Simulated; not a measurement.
# What HF and r²SCAN cost for CHMg2Te

CHMg2Te (SMILES [CH]=[Te]1[Mg][Mg]1) has 5 atoms, and is taken here as neutral and with spin multiplicity 2. A run at the r²SCAN-D4/def2-SVP level (81 basis functions) finished in 5.4 s, on 1 thread of an Intel Xeon 6975P-C (Granite Rapids).

Neighbour distances: Mg–Te 2.83 to 2.92 Å, C–Te 2.03 Å, Mg–Mg 2.80 Å, C–H 1.11 Å. Single points, computed with an electronic-structure code. Settings: unrestricted. Each one ran with 1 thread of an Intel Xeon 6975P-C (Granite Rapids).
- r²SCAN-D4 (def2-SVP, 81 functions; no search from other starts; core potential): 5.4 s; energy −706.60822 hartree
- HF (STO-3G, 51 functions): 3.9 s; energy −6979.14158 hartree

No ratio is drawn from the two times, since the runs differ in settings. ⟨S²⟩ of the unrestricted determinant reaches 1.91, against 0.75 for a pure spin state.

The r²SCAN-D4/def2-SVP run was launched with `dft run input.yaml --threads 1 --pin off --max-ram 2610MiB --events-out events.jsonl --progress --plain --runs-dir runs`.

Times are wall-clock times, each measured once on a shared host, where other jobs can slow it. The times of the program are those of a development build of December 2026. Unless noted, its times include a search for a lower state from other starts. Results belong to these settings; their convergence is not shown here.
